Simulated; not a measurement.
# The cost of calculations on C3H4F2

C3H4F2 has 9 atoms, and is taken here with a charge of +1 and with spin multiplicity 2. A run at the CCSD(T)/def2-TZVPP level (211 basis functions) took 6.5 s, on one NVIDIA H100 GPU and 2 threads of an AMD EPYC 7R13 (Zen 3). Every run below took under five minutes.

Neighbour distances: C–F 1.36 Å, C–C 1.49 Å, C–H 1.08 Å. Single points, computed with an electronic-structure code. Settings: def2-SVP (90 functions); unrestricted. Hardware for each run: 1 thread of an Arm Neoverse V2.

| Method | Energy (hartree) | Correlation energy (hartree) | Wall time | Notes |
| --- | --- | --- | --- | --- |
| PBE | −315.39740 | – | 13 s |  |
| SVWN5 | −313.39260 | – | 6.3 s |  |
| r²SCAN | −315.57259 | – | 23 s |  |
| HF | −314.11690 | – | 8.4 s |  |
| HSE06 | −315.38243 | – | 16 s |  |
| PBE0 | −315.39656 | – | 18 s |  |
| ωB97M-V | −315.60933 | – | 3.3 min |  |
| B2PLYP | −315.43728 | – | 27 s | 5 frozen orbitals |
| MP2 | −314.87409 | −0.75718 | 8.4 s | 5 frozen orbitals |
| RPA@PBE | −315.25704 | −1.19958 | 27 s | 5 frozen orbitals |
| CCSD(T) | −314.93236 | −0.81545 | 2.2 min | 5 frozen orbitals |

No ratio to PBE is drawn for the higher levels, because of different settings or searches for a lower state. MP2 gives 93 % of the correlation energy of CCSD(T).

Another geometry was used too. Neighbour distances: C–F 1.36 Å, C–C 1.48 to 1.50 Å, C–H 1.08 Å. Single points, computed with an electronic-structure code. Settings: unrestricted.

| Method | Basis | Energy (hartree) | Correlation energy (hartree) | Wall time | Hardware | Notes |
| --- | --- | --- | --- | --- | --- | --- |
| PBE-D4 | def2-TZVPP (211 functions) | −315.77520 | – | 8.5 s | 2 threads, AMD EPYC 7R13 (Zen 3) |  |
| MP2 | def2-QZVPP (405 functions) | −315.55657 | −1.03913 | 9.0 s | 1 × NVIDIA H100 + 2 threads, AMD EPYC 7R13 (Zen 3) | 5 frozen orbitals |
| CCSD(T) | def2-TZVPP (211 functions) | −315.53081 | −1.02705 | 6.5 s | 1 × NVIDIA H100 + 2 threads, AMD EPYC 7R13 (Zen 3) | 5 frozen orbitals |

No ratio to PBE-D4/def2-TZVPP is drawn for MP2/def2-QZVPP or CCSD(T)/def2-TZVPP, since the runs differ in hardware and settings.

The CCSD(T)/def2-TZVPP run was launched with `dft run in.yaml --threads 2 --pin off --events-out ev --progress --plain --max-ram 32768MiB --backend cuda --devices 0, --max-vram 18GiB`.

Each time is the wall time of a single run on a shared host, where other jobs can slow it. Other jobs may have used the GPU too. The times of the program are those of a development build of December 2026. Unless noted, its times include a search for a lower state from other starts. The results hold for the settings shown, and need not be converged.
